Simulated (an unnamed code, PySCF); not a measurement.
C6H5NO: results and run times by method

C6H5NO (SMILES C#CCC(=O)CC#N) has 13 atoms, and is taken here as neutral and with spin multiplicity 1. A run at the CCSD(T)/def2-SVP level (137 basis functions) finished in 16 s in the unnamed code, on 2 threads of an Intel Xeon 6975P-C (Granite Rapids).

Neighbour distances: C–O 1.21 Å, C–N 1.17 Å, C–C 1.22 to 1.55 Å, C–H 1.08 to 1.12 Å. Single points, computed with the unnamed code. Each run used 2 threads of an Intel Xeon 6975P-C (Granite Rapids).

Method   Basis                       Energy (hartree)  Correlation energy (hartree)  Wall time  Notes
MP2      def2-TZVPP (318 functions)  −360.83732        −1.35517                      9.6 s      8 frozen orbitals
CCSD(T)  def2-SVP (137 functions)    −360.27000        −1.20035                      16 s       8 frozen orbitals

No cost ratio is given, since the runs differ in settings.

Another geometry was used too. Neighbour distances: C–O 1.20 Å, C–N 1.14 Å, C–C 1.20 to 1.53 Å, C–H 1.05 to 1.10 Å. NMR calculation with fields on a grid, computed with PySCF 2.14.0 (with in-house routines). Settings: 6-311+G(2d,p) (246 functions); density fitting; PBE0. Result: mean C shielding 97.4 ppm, mean H shielding 28.59 ppm, HOMO–LUMO gap 6.44 eV.

Neighbour distances: C–O 1.20 Å, C–N 1.14 Å, C–C 1.20 to 1.53 Å, C–H 1.05 to 1.10 Å. Single point, run with the unnamed code. Settings: def2-SVP (137 functions); no search from other starts. r²SCAN-D4 took 1.4 s on 2 threads of an Intel Xeon 6975P-C (Granite Rapids). Result: energy −361.04292 hartree, HOMO–LUMO gap 4.43 eV.

The CCSD(T)/def2-SVP run was launched with:
    dft run input.yaml --threads 2 --pin off --max-ram 5220MiB --events-out events.jsonl --progress --plain --runs-dir runs

Times are wall-clock times, each measured once on a host shared with other jobs, which makes it rough. The unnamed code was a development build of December 2026, and later builds may differ in speed. Unless noted, its times include a search for a lower state from other starts. The results hold for the settings shown, and need not be converged.
